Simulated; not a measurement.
# NaCd31Te32: results and run times by method

The system is a supercell of composition NaCd31Te32. A run at the HSE06 level (64 atoms, 1×1×1 shifted k mesh) took 3.0 min, on one NVIDIA GB200 GPU and 8 threads of an Arm Neoverse V2. Every run below took under five minutes.

Cell: 64 atoms, edges of 12.979 Å, angles of 90°, 34.16 Å³ per atom. Single points with forces, populations and analysis of states, run with an electronic-structure code. Settings: a 1×1×1 shifted k mesh; spin-polarised; symmetry off. Each run used one NVIDIA GB200 GPU and 8 threads of an Arm Neoverse V2.

| Method | Basis | Gap (eV) | Largest force (eV/Å) | Net moment (μB) | Wall time |
| --- | --- | --- | --- | --- | --- |
| r²SCAN | PAW, 500 eV | none | 0.100 | 0.92 | 13 s |
| HSE06 | PAW, 420 eV | – | 0.132 | – | 3.0 min |

No cost ratio is given, since the runs differ in settings. At one k point in this cell, the results of HSE06 may be off.

The HSE06 run was launched with `dft run in.yaml --threads 8 --pin off --max-ram 118750MiB --runs-dir r --events-out ev --progress --plain --backend cuda --devices 0, --max-vram 170GiB`.

Times are wall-clock times, each measured once on a shared host, where other jobs can slow it. Other jobs may have used the GPU too. The program was a development build of December 2026, and later builds may differ in speed. With spin, its times can include a search for a lower state. The 1×1×1 mesh is coarse, and a denser one would cost more. The results hold for the settings shown, and need not be converged.
